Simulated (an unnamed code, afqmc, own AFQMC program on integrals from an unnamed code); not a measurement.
# Timings for CH6NOY: PBE, CCSD(T) and more

CH6NOY has 10 atoms, and is taken here as neutral and with spin multiplicity 1. A run at the CCSD(T)/def2-QZVPP level (432 basis functions) took 21 s in the unnamed code, on one NVIDIA H100 GPU and 1 thread of an AMD EPYC 7R13 (Zen 3).

Neighbour distances include: Y–O 2.02 Å, Y–N 2.14 Å, Y–C 2.38 Å, O–H 0.96 Å. Single points, computed with the unnamed code. Settings: core potential.

| Method | Basis | Energy (hartree) | Correlation energy (hartree) | Wall time | Hardware | Notes |
| --- | --- | --- | --- | --- | --- | --- |
| PBE | def2-TZVP (169 functions) | −209.97571 | – | 6.0 s | 1 thread, AMD EPYC 7R13 (Zen 3) | unrestricted |
| r²SCAN | def2-TZVP (169 functions) | −210.10054 | – | 12 s | 1 thread, AMD EPYC 7R13 (Zen 3) | unrestricted |
| HF | def2-TZVP (169 functions) | −208.72419 | – | 12 s | 1 × NVIDIA H100 + 1 thread, AMD EPYC 7R13 (Zen 3) | unrestricted |
| B3LYP | def2-TZVP (169 functions) | −210.20336 | – | 7.0 s | 1 thread, AMD EPYC 7R13 (Zen 3) | unrestricted |
| PBE0 | def2-TZVP (169 functions) | −209.96948 | – | 7.0 s | 1 thread, AMD EPYC 7R13 (Zen 3) | unrestricted |
| ωB97M-V | def2-TZVP (169 functions) | −210.02930 | – | 29 s | 1 thread, AMD EPYC 7R13 (Zen 3) | unrestricted |
| B2PLYP | def2-TZVP (169 functions) | −209.90338 | – | 14 s | 1 thread, AMD EPYC 7R13 (Zen 3) | 7 frozen orbitals; unrestricted |
| CCSD(T) | def2-TZVPP (233 functions) | −209.50755 | −0.77647 | 15 s | 1 × NVIDIA H100 + 1 thread, AMD EPYC 7R13 (Zen 3) | 7 frozen orbitals |
| CCSD(T) | def2-QZVPP (432 functions) | −209.56604 | −0.82314 | 21 s | 1 × NVIDIA H100 + 1 thread, AMD EPYC 7R13 (Zen 3) | 7 frozen orbitals |

No ratio to PBE/def2-TZVP is drawn for the higher levels, because of different hardware or settings or searches for a lower state.

The geometry is the same as above. Single point, run with afqmc (an in-house AFQMC program). Settings: def2-TZVP (169 functions); 24 correlated electrons; integrals made beforehand. AFQMC/CISD (phaseless, with the CISD trial state; statistical error 0.30 millihartree) result: energy −209.48211 hartree.

The CCSD(T)/def2-QZVPP run was launched with `dft run in.yaml --threads 1 --pin off --events-out ev --progress --plain --max-ram 24576MiB --backend cuda --devices 0, --max-vram 18GiB`.

Each time is the wall time of a single run on a shared host, where other jobs can slow it. Other jobs may have used the GPU too. The times of the unnamed code are those of a development build of December 2026. Unless noted, its times include a search for a lower state from other starts. The results hold for the settings shown, and need not be converged.
